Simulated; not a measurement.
# The cost of calculations on C3H13PSi2

C3H13PSi2 (SMILES C[SiH2]CC[SiH2]P) has 19 atoms, and is taken here as neutral and with spin multiplicity 1. A run at the r²SCAN-D4/def2-SVP level (161 basis functions) took 2.7 s, on 4 threads of an Arm Neoverse V1.

Neighbour distances include: Si–P 2.24 Å, Si–C 1.90 to 1.91 Å, C–C 1.53 Å, P–H 1.38 Å. Single points, computed with an electronic-structure code. Each one ran with 4 threads of an Arm Neoverse V1.
- r²SCAN-D4 (def2-SVP, 161 functions; no search from other starts): 2.7 s; energy −1041.95750 hartree
- HF (STO-3G, 55 functions): 0.24 s; energy −1027.96602 hartree

No cost ratio is given, since the runs differ in settings.

The r²SCAN-D4/def2-SVP run was launched with `dft run input.yaml --threads 4 --pin off --max-ram 7830MiB --events-out events.jsonl --progress --plain --runs-dir runs`.

Times are wall-clock times, each measured once on a shared host, where other jobs can slow it. The times of the program are those of a development build of December 2026. Unless noted, its times include a search for a lower state from other starts. The results hold for the settings shown, and need not be converged.
